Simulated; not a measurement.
# How long does r²SCAN take for SiO2?

The system is a crystal of composition SiO2. A run at the r²SCAN level (12 atoms, 4×8×6 k mesh) finished in 3.3 min, on 1 thread of an Arm Neoverse V1.

Cell: 12 atoms, space group Pnma, edges of 8.767, 2.693 and 4.425 Å, angles of 90°, 8.71 Å³ per atom. Single points, computed with an electronic-structure code. Settings: a 4×8×6 k mesh; no spin polarisation. Hardware for each run: 1 thread of an Arm Neoverse V1.

| Method | Basis | Gap (eV) | Pressure (GPa) | Largest force (eV/Å) | Wall time | Notes |
| --- | --- | --- | --- | --- | --- | --- |
| LDA | PAW, 420 eV | 5.56 | −12.5 | 0.529 | 1.9 min | also forces, stress, bands on a path, DOS, populations and fields on a grid |
| PBE | PAW, 420 eV | 5.62 | – | – | 23 s | started from an earlier run; also analysis of states |
| r²SCAN | PAW, 500 eV | 6.49 | −8.9 | 0.457 | 3.3 min | also forces, stress, bands on a path, DOS, populations and fields on a grid |

No ratio to PBE is drawn for r²SCAN, since the runs differ in settings.

The r²SCAN run was launched with `dft run input.yaml --threads 1 --pin off --max-ram 2560MiB --backend cpu --events-out ev --progress --plain --runs-dir out`.

Each time is the wall time of a single run on a host shared with other jobs, which makes it rough. The program was a development build of December 2026, and later builds may differ in speed. Gaps are read on the k mesh, which can miss the band edges. The results hold for the settings shown, and need not be converged.
